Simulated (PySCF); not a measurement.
# Timings for C3H7ClOSi: PBE, B3LYP and more

C3H7ClOSi (SMILES COC=C[SiH2]Cl) has 13 atoms, and is taken here as neutral and with spin multiplicity 1. An NMR calculation at the B3LYP/pcSseg-1 level (151 basis functions) took 18 s in PySCF, on 1 thread of an Arm Neoverse V1. Every run below took under a minute.

Neighbour distances include: Si–Cl 2.08 Å, Si–C 1.85 Å, C–O 1.34 to 1.40 Å, C–C 1.34 Å. NMR calculations, computed with PySCF 2.14.0 (with in-house routines). Settings: pcSseg-1 (151 functions); density fitting. Each one ran with 1 thread of an Arm Neoverse V1.
- BP86: 24 s; mean C shielding 73.3 ppm, mean H shielding 26.54 ppm, HOMO–LUMO gap 4.57 eV
- PBE: 23 s; mean C shielding 73.8 ppm, mean H shielding 26.47 ppm, HOMO–LUMO gap 4.55 eV
- B3LYP: 18 s; mean C shielding 70.9 ppm, mean H shielding 26.77 ppm, HOMO–LUMO gap 6.24 eV
- PBE0: 20 s; mean C shielding 76.9 ppm, mean H shielding 26.62 ppm, HOMO–LUMO gap 6.67 eV
- WP04: 20 s; mean C shielding 64.5 ppm, mean H shielding 27.24 ppm, HOMO–LUMO gap 5.76 eV

With matching settings and hardware, PBE0 took about 0.87 times as long as PBE. A ratio under one can come from fewer iterations or a quieter host. No ratio to PBE is drawn for B3LYP, because of possibly different loads on the hosts.

Times are wall-clock times, each measured once on a shared host, where other jobs can slow it. Results belong to these settings; their convergence is not shown here.
